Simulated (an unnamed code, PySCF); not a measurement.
# How long does PBE0 take for C4H8SeSi?

C4H8SeSi (SMILES CC#C[SiH2][Se]C) has 14 atoms, and is taken here as neutral and with spin multiplicity 1. An NMR calculation at the PBE0/pcSseg-1 level (173 basis functions) took 44 s in PySCF, on 1 thread of an Arm Neoverse N1.

Neighbour distances include: Si–Se 2.30 Å, C–Se 1.96 Å, Si–C 1.84 Å, C–C 1.21 to 1.44 Å. Single points, run with the unnamed code. Hardware for each run: 4 threads of an Arm Neoverse V1.
- r²SCAN-D4 (def2-SVP, 146 functions; no search from other starts): energy −2847.62685 hartree
- HF (STO-3G, 55 functions): energy −2813.42179 hartree

Neighbour distances include: Si–Se 2.30 Å, C–Se 1.96 Å, Si–C 1.84 Å, C–C 1.21 to 1.44 Å. NMR calculation with field gradients, run with PySCF 2.14.0 (with in-house routines). Settings: pcSseg-1 (173 functions); density fitting. PBE0 took 44 s on 1 thread of an Arm Neoverse N1. Result: mean C shielding 133.8 ppm, mean H shielding 28.89 ppm, HOMO–LUMO gap 6.03 eV.

The r²SCAN-D4/def2-SVP run was launched with `dft run input.yaml --threads 4 --pin off --max-ram 7830MiB --events-out events.jsonl --progress --plain --runs-dir runs`.

Times are wall-clock times, each measured once on a shared host, where other jobs can slow it. Results belong to these settings; their convergence is not shown here.
